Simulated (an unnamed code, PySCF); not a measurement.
# What r²SCAN and CCSD(T) cost for C2H7FSSi

C2H7FSSi (SMILES FCC[SiH2]S) has 12 atoms, and is taken here as neutral and with spin multiplicity 1. A run at the CCSD(T)/def2-SVP level (113 basis functions) finished in 9.0 s in the unnamed code, on 2 threads of an Intel Xeon at 2.7 GHz.

Neighbour distances include: Si–S 2.17 Å, Si–C 1.90 Å, C–F 1.39 Å, C–C 1.52 Å. Single points, computed with the unnamed code. Each run used 2 threads of an Intel Xeon at 2.7 GHz.

| Method | Basis | Energy (hartree) | Correlation energy (hartree) | Wall time | Notes |
| --- | --- | --- | --- | --- | --- |
| MP2 | def2-TZVPP (275 functions) | −866.73887 | −0.89807 | 9.3 s | 13 frozen orbitals |
| CCSD(T) | def2-SVP (113 functions) | −866.16529 | −0.77889 | 9.0 s | 13 frozen orbitals |

No cost ratio is given, since the runs differ in settings.

Another geometry was used too. Neighbour distances include: Si–S 2.16 Å, Si–C 1.90 Å, C–F 1.38 Å, C–C 1.52 Å. NMR calculation with field gradients and fields on a grid, computed with PySCF 2.14.0 (with in-house routines). Settings: pcSseg-1 (134 functions); density fitting; PBE0. Result: mean C shielding 136.9 ppm, mean H shielding 28.53 ppm, HOMO–LUMO gap 7.74 eV.

Another geometry was used too. Neighbour distances include: Si–S 2.15 Å, Si–C 1.91 Å, C–F 1.38 Å, C–C 1.52 Å. Single point, run with the unnamed code. Settings: def2-SVP (113 functions); no search from other starts. r²SCAN-D4 took 1.7 s on 2 threads of an Intel Xeon at 2.7 GHz. Result: energy −867.47488 hartree.

The CCSD(T)/def2-SVP run was launched with `dft run input.yaml --threads 2 --pin off --max-ram 4350MiB --events-out events.jsonl --progress --plain --runs-dir runs`.

Times are wall-clock times, each measured once on a host shared with other jobs, which makes it rough. The unnamed code was a development build of December 2026, and later builds may differ in speed. Unless noted, its times include a search for a lower state from other starts. The results hold for the settings shown, and need not be converged.
